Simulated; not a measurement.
# C2H7NaSi at 2 levels of theory: results, times and hardware

C2H7NaSi (SMILES [Na][CH2]C[SiH3]) has 11 atoms, and is taken here as neutral and with spin multiplicity 1. A run at the r²SCAN-D4/def2-SVP level (96 basis functions) finished in 4.5 s, on 1 thread of an Arm Neoverse V2.

Neighbour distances include: Si–C 1.91 Å, Na–C 2.35 Å, C–C 1.53 Å, Si–H 1.47 Å. Single points, run with an electronic-structure code. Each run used 1 thread of an Arm Neoverse V2.
- r²SCAN-D4 (def2-SVP, 96 functions; no search from other starts): 4.5 s; energy −531.83886 hartree
- HF (STO-3G, 35 functions): 0.18 s; energy −524.28237 hartree

No ratio is drawn from the two times, since the runs differ in settings.

The r²SCAN-D4/def2-SVP run was launched with `dft run input.yaml --threads 1 --pin off --max-ram 2610MiB --events-out events.jsonl --progress --plain --runs-dir runs`.

Times are wall-clock times, each measured once on a shared host, where other jobs can slow it. The program was a development build of December 2026, and later builds may differ in speed. Unless noted, its times include a search for a lower state from other starts. The results hold for the settings shown, and need not be converged.
